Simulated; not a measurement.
# The cost of calculations on C4H12O6Si4

C4H12O6Si4 has 26 atoms, and is taken here as neutral and with spin multiplicity 1. A run at the MP2/def2-SVP level (272 basis functions) needed 13 s, on 4 threads of an Arm Neoverse V2, building on an earlier run.

Neighbour distances: Si–O 1.68 Å, Si–C 1.83 Å, C–H 1.10 Å. Single points, computed with an electronic-structure code. Settings: no search from other starts. Each run used 4 threads of an Arm Neoverse V2.

| Method | Basis | Energy (hartree) | Correlation energy (hartree) | HOMO–LUMO gap (eV) | Wall time | Notes |
| --- | --- | --- | --- | --- | --- | --- |
| PBE-D4 | def2-SVP (272 functions) | −1767.51898 | – | 7.40 | 8.0 s | started from an earlier run |
| r²SCAN-D4 | def2-TZVP (530 functions) | −1769.58833 | – | 8.10 | 33 s | started from an earlier run |
| HF | STO-3G (98 functions) | −1742.60192 | – | 19.11 | 1.1 s |  |
| PBE0-D4 | def2-SVP (272 functions) | −1767.66796 | – | 10.09 | 16 s | started from an earlier run |
| MP2 | def2-SVP (272 functions) | −1765.20562 | −1.99949 | – | 13 s | 30 frozen orbitals; started from an earlier run |

No ratio to PBE-D4/def2-SVP is drawn for r²SCAN-D4/def2-TZVP, PBE0-D4/def2-SVP or MP2/def2-SVP, because of different settings or a start from an earlier run.

The MP2/def2-SVP run was launched with `dft run in.yaml --threads 4 --pin off --events-out ev --progress --plain --max-ram 6963MiB`.

Times are wall-clock times, each measured once on a host shared with other jobs, which makes it rough. The times of the program are those of a development build of December 2026. Results belong to these settings; their convergence is not shown here.
